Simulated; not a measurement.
# How long does CCSD(T) take for C3H7ClO2Si2?

C3H7ClO2Si2 (SMILES O=C1C[SiH](O)[SiH](Cl)C1) has 15 atoms, and is taken here as neutral and with spin multiplicity 1. A run at the CCSD(T)/def2-SVP level (159 basis functions) took 50 s, on 4 threads of an Arm Neoverse V1. Every run below took under a minute.

Neighbour distances include: Si–Cl 2.11 Å, Si–Si 2.36 Å, Si–O 1.67 Å, Si–C 1.91 to 1.92 Å. Single points, computed with an electronic-structure code. Each run used 4 threads of an Arm Neoverse V1.

| Method | Basis | Energy (hartree) | Correlation energy (hartree) | Wall time | Notes |
| --- | --- | --- | --- | --- | --- |
| MP2 | def2-TZVPP (379 functions) | −1306.40645 | −1.38031 | 14 s | 20 frozen orbitals |
| CCSD(T) | def2-SVP (159 functions) | −1305.52733 | −1.18912 | 50 s | 20 frozen orbitals |

No cost ratio is given, since the runs differ in settings.

Another geometry was used too. Neighbour distances include: Si–Cl 2.04 Å, Si–Si 2.33 Å, Si–O 1.62 Å, Si–C 1.93 Å. Single point, computed with an electronic-structure code. Settings: def2-SVP (159 functions); no search from other starts. r²SCAN-D4 took 3.0 s on 4 threads of an Arm Neoverse V1. Result: energy −1307.51275 hartree.

The CCSD(T)/def2-SVP run was launched with `dft run input.yaml --threads 4 --pin off --max-ram 7830MiB --events-out events.jsonl --progress --plain --runs-dir runs`.

Times are wall-clock times, each measured once on a shared host, where other jobs can slow it. The times of the program are those of a development build of December 2026. Unless noted, its times include a search for a lower state from other starts. Results belong to these settings; their convergence is not shown here.
